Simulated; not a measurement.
# Timings for B2Cl2: PBE, CCSD(T) and more

B2Cl2 has 4 atoms, and is taken here with a charge of −1 and with spin multiplicity 2. A run at the CCSD(T)/def2-TZVPD level (166 basis functions) took 34 s, on 2 threads of an AMD EPYC 9R45 (Zen 5), building on an earlier run.

Neighbour distances: B–Cl 1.68 Å, B–B 1.51 Å. Single points, run with an electronic-structure code. Settings: def2-TZVPD (166 functions); unrestricted; no search from other starts; started from an earlier run. Hardware for each run: 2 threads of an AMD EPYC 9R45 (Zen 5).

| Method | Energy (hartree) | Correlation energy (hartree) | Wall time | Notes |
| --- | --- | --- | --- | --- |
| PBE-D4 | −969.70099 | – | 2.8 s |  |
| r²SCAN-D4 | −970.05737 | – | 7.5 s |  |
| PBE0-D4 | −969.77982 | – | 7.0 s |  |
| CCSD(T) | −969.02323 | −0.63658 | 34 s | 12 frozen orbitals |

No ratio to PBE-D4 is drawn for r²SCAN-D4, PBE0-D4 or CCSD(T), because of different settings or a start from an earlier run. The highest filled level lies above zero in at least one run, where the extra charge is then held only by the finite basis.

The CCSD(T) run was launched with `dft run in.yaml --threads 2 --pin off --events-out ev --progress --plain --max-ram 4352MiB`.

Each time is the wall time of a single run on a host shared with other jobs, which makes it rough. The times of the program are those of a development build of December 2026. The results hold for the settings shown, and need not be converged.
